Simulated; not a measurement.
# TiRu3O8: results and run times by method

The system is a crystal of composition TiRu3O8. A run at the r²SCAN level (12 atoms, 8×8×8 k mesh) finished in 87 s, on 4 threads of an Intel Xeon at 2.7 GHz.

Cell: 12 atoms, space group Immm, edges of 5.525 Å, angles of 115.7°, 106.5° and 106.4°, 10.72 Å³ per atom. Single points with forces, stress, bands on a path, DOS, populations and fields on a grid, run with an electronic-structure code. Settings: an 8×8×8 k mesh; no spin polarisation. Each one ran with 4 threads of an Intel Xeon at 2.7 GHz.

| Method | Basis | Gap (eV) | Pressure (GPa) | Largest force (eV/Å) | Wall time |
| --- | --- | --- | --- | --- | --- |
| PBE | PAW, 420 eV | none | 0.0 | 0.010 | 51 s |
| r²SCAN | PAW, 500 eV | none | −5.8 | 0.111 | 87 s |

No cost ratio is given, since the runs differ in settings.

The r²SCAN run was launched with `dft run input.yaml --threads 4 --pin off --max-ram 8192MiB --backend cpu --events-out ev --progress --plain --runs-dir out`.

Times are wall-clock times, each measured once on a host shared with other jobs, which makes it rough. The program was a development build of December 2026, and later builds may differ in speed. Results belong to these settings; their convergence is not shown here.
